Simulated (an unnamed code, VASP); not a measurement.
# ScTl: PBE and r²SCAN

The system is a crystal of composition ScTl. A relaxation of cell and atoms at the r²SCAN level (2 atoms, 12×12×12 k mesh) finished in 42 s in the unnamed code, on 1 thread of an Arm Neoverse V1.

Starting cell: 2 atoms, space group Pm-3m, edges of 3.624 Å, angles of 90°, 23.80 Å³ per atom. Relaxation of cell and atoms, run with the unnamed code. Further output: fields on a grid. Settings: plane waves to 500 eV with PAW; a 12×12×12 k mesh; no spin polarisation. r²SCAN took 42 s on 1 thread of an Arm Neoverse V1. Result: relaxed volume 23.04 Å³/atom, no gap.

Another cell: 2 atoms, space group Pm-3m, edges of 3.644 Å, angles of 90°, 24.19 Å³ per atom. Single point, run with VASP 6.6.1. Settings: plane waves to 500 eV with PAW (Sc_sv, Tl_d); a 6×6×6 k mesh; no spin polarisation; PBE. Result: no gap, pressure −1.4 GPa.

A busy host probably lengthened the run of PBE.

The r²SCAN run was launched with `dft run input.yaml --threads 1 --pin off --max-ram 2560MiB --backend cpu --events-out ev --progress --plain --runs-dir out`.

Each time is the wall time of a single run on a host shared with other jobs, which makes it rough. The unnamed code was a development build of December 2026, and later builds may differ in speed. Results belong to these settings; their convergence is not shown here.
